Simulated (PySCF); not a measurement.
# The cost of calculations on C7H5LuN2

C7H5LuN2 has 15 atoms, and is taken here as neutral and with spin multiplicity 1. A run at the TPSS level (232 basis functions) needed 45 s in PySCF, on 4 threads of an Arm Neoverse V1, building on an earlier run. Every run below took under a minute.

Neighbour distances include: Lu–N 2.14 Å, Lu–C 2.53 to 2.54 Å, C–N 1.18 Å, C–C 1.42 Å. Single points with forces, computed with PySCF 2.14.0. Settings: Lu def2-SVP with ECP28, C def2-SVP, H def2-SVP, N def2-SVP (232 functions); density fitting; started from an earlier run. Hardware for each run: 4 threads of an Arm Neoverse V1.

| Method | Energy (hartree) | HOMO–LUMO gap (eV) | Dipole (D) | Wall time |
| --- | --- | --- | --- | --- |
| BP86 | −1615.85528 | 3.26 | 5.49 | 28 s |
| TPSS | −1615.32100 | 3.57 | 5.51 | 45 s |

No ratio is drawn from the two times, because of a start from an earlier run.

The TPSS run was launched with `OMP_NUM_THREADS=4 python run.py`.

Each time is the wall time of a single run on a shared host, where other jobs can slow it. The results hold for the settings shown, and need not be converged.
